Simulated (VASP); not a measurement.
# FrCl: results and run times by method

The system is a crystal of composition FrCl. A run at the HSE06 level (2 atoms, 4×4×4 k mesh) needed 3.7 min in VASP, with 1 MPI rank on an Intel Xeon.

Cell: 2 atoms, space group Pm-3m, edges of 4.293 Å, angles of 90°, 39.56 Å³ per atom. Single points, computed with VASP 6.6.1. Settings: no spin polarisation.

| Method | Basis | k mesh | Gap (eV) | Pressure (GPa) | Wall time | Hardware | Notes |
| --- | --- | --- | --- | --- | --- | --- | --- |
| PBE | PAW (Cl, Fr_sv), 500 eV | 4×4×4 | 4.34 | 0.0 | 9.1 s | 1 MPI rank, AMD EPYC (Zen 5) |  |
| r²SCAN | PAW (Cl, Fr_sv), 550 eV | 6×6×6 | 5.09 | −0.7 | 62 s | 1 MPI rank, Intel Xeon | also fields on a grid |
| HSE06 | PAW (Cl, Fr_sv), 400 eV | 4×4×4 | 5.60 | −0.4 | 3.7 min | 1 MPI rank, Intel Xeon |  |

No ratio to PBE is drawn for r²SCAN or HSE06, since the runs differ in hardware and settings. The times of r²SCAN and HSE06 include a first step with PBE, which took 15 s and 7.3 s.

Each step of the HSE06 run was launched with `mpirun -np 1 vasp_std > vasp.out`.

Times are wall-clock times, each measured once on a shared host, where other jobs can slow it. Gaps are read on the k mesh, which can miss the band edges. The results hold for the settings shown, and need not be converged.
